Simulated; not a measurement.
# VMo2S4 at 2 levels of theory: results, times and hardware

The system is a crystal of composition VMo2S4. A run at the r²SCAN level (7 atoms, 12×12×4 k mesh) needed 58 s, on 1 thread of an Arm Neoverse V1.

Cell: 7 atoms, space group P-3m1, edges of 3.218, 3.218 and 13.572 Å, angles of 90°, 90° and 120°, 17.39 Å³ per atom. Single points with forces and stress, run with an electronic-structure code. Settings: no spin polarisation. Each run used 1 thread of an Arm Neoverse V1.

| Method | Basis | k mesh | Gap (eV) | Pressure (GPa) | Largest force (eV/Å) | Wall time |
| --- | --- | --- | --- | --- | --- | --- |
| PBE | PAW, 420 eV | 6×6×2 | none | 0.1 | 0.089 | 4.8 s |
| r²SCAN | PAW, 500 eV | 12×12×4 | none | −1.2 | 0.163 | 58 s |

No cost ratio is given, since the runs differ in settings.

The r²SCAN run was launched with `dft run input.yaml --threads 1 --pin off --max-ram 2560MiB --backend cpu --events-out ev --progress --plain --runs-dir out`.

Each time is the wall time of a single run on a host shared with other jobs, which makes it rough. The program was a development build of December 2026, and later builds may differ in speed. The results hold for the settings shown, and need not be converged.
